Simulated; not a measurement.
The cost of calculations on Ga2S3

The system is a crystal of composition Ga2S3. A run at the HSE06 level (5 atoms, 6×6×6 k mesh) finished in 5.6 min, on 4 threads of an Arm Neoverse V2. Every run below took under ten minutes.

Cell: 5 atoms, space group Imm2, edges of 6.444 Å, angles of 146.9°, 60.6° and 130.9°, 21.93 Å³ per atom. Single points with forces and stress, computed with an electronic-structure code. Settings: no spin polarisation.

Method  Basis        k mesh  Gap (eV)  Pressure (GPa)  Largest force (eV/Å)  Wall time  Hardware                    Notes
PBE     PAW, 420 eV  6×6×6   1.48      2.5             0.276                 5.4 s      4 threads, Arm Neoverse N1
r²SCAN  PAW, 500 eV  8×8×8   1.95      0.0             0.004                 21 s       4 threads, Arm Neoverse V2  also bands on a path
HSE06   PAW, 420 eV  6×6×6   2.58      0.5             0.024                 5.6 min    4 threads, Arm Neoverse V2  also bands on a path
PBE0    PAW, 420 eV  6×6×6   3.27      0.2             0.036                 5.3 min    4 threads, Arm Neoverse V2  also bands on a path

No ratio to PBE is drawn for r²SCAN, HSE06 or PBE0, since the runs differ in hardware and settings. The gap is 1.10 eV wider with HSE06 than with PBE.

Starting cell: 5 atoms, space group Imm2, edges of 6.531 Å, angles of 147°, 60.7° and 130.6°, 22.84 Å³ per atom. Relaxations of cell and atoms, computed with an electronic-structure code. Settings: an 8×8×8 k mesh; no spin polarisation. Each one ran with 4 threads of an Arm Neoverse V2.

Method  Basis        Relaxed volume (Å³/atom)  Gap (eV)  Wall time
PBEsol  PAW, 420 eV  21.29                     1.37      33 s
r²SCAN  PAW, 500 eV  21.93                     1.95      72 s

No ratio is drawn from the two times, since the runs differ in settings.

The HSE06 run was launched with:
    dft run input.yaml --threads 4 --pin off --max-ram 5529MiB --backend cpu --events-out ev --progress --plain --runs-dir out

Times are wall-clock times, each measured once on a host shared with other jobs, which makes it rough. The times of the program are those of a development build of December 2026. Gaps are read on the k mesh, which can miss the band edges. Results belong to these settings; their convergence is not shown here.
